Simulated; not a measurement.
# How long does r²SCAN take for C2H3LiMgSi?

C2H3LiMgSi has 8 atoms, and is taken here as neutral and with spin multiplicity 1. A run at the r²SCAN-D4/def2-SVP level (88 basis functions) took 1.9 s, on 2 threads of an Intel Xeon Platinum 8259CL (Cascade Lake). Every run below took under ten seconds.

Neighbour distances include: Mg–Si 2.44 Å, Si–C 1.89 Å, Li–Si 2.95 Å, Li–Mg 2.68 Å. Single points, computed with an electronic-structure code. Each run used 2 threads of an Intel Xeon Platinum 8259CL (Cascade Lake).
- r²SCAN-D4 (def2-SVP, 88 functions; no search from other starts): 1.9 s; energy −574.62313 hartree
- HF (STO-3G, 36 functions): 0.20 s; energy −566.48209 hartree

No ratio is drawn from the two times, since the runs differ in settings.

The r²SCAN-D4/def2-SVP run was launched with `dft run input.yaml --threads 2 --pin off --max-ram 4350MiB --events-out events.jsonl --progress --plain --runs-dir runs`.

Times are wall-clock times, each measured once on a host shared with other jobs, which makes it rough. The times of the program are those of a development build of December 2026. Unless noted, its times include a search for a lower state from other starts. Results belong to these settings; their convergence is not shown here.
